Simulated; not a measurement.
The cost of calculations on CH2BLiMg

CH2BLiMg has 6 atoms, and is taken here as neutral and with spin multiplicity 1. A run at the r²SCAN-D4/def2-SVP level (65 basis functions) finished in 5.4 s, on 1 thread of an Intel Xeon at 2.5 GHz (Skylake/Cascade Lake). Every run below took under ten seconds.

Neighbour distances include: Mg–C 2.24 Å, Mg–B 2.14 Å, Li–Mg 2.98 Å, B–C 1.35 Å. Single points, run with an electronic-structure code. Hardware for each run: 1 thread of an Intel Xeon at 2.5 GHz (Skylake/Cascade Lake).

Method     Basis                    Energy (hartree)  Wall time  Notes
r²SCAN-D4  def2-SVP (65 functions)  −271.46763        5.4 s      no search from other starts
HF         STO-3G (26 functions)    −267.26332        0.65 s

No ratio is drawn from the two times, since the runs differ in settings. A busy host probably lengthened the run of r²SCAN-D4/def2-SVP.

The r²SCAN-D4/def2-SVP run was launched with:
    dft run input.yaml --threads 1 --pin off --max-ram 2610MiB --events-out events.jsonl --progress --plain --runs-dir runs

Times are wall-clock times, each measured once on a host shared with other jobs, which makes it rough. The program was a development build of December 2026, and later builds may differ in speed. Unless noted, its times include a search for a lower state from other starts. Results belong to these settings; their convergence is not shown here.
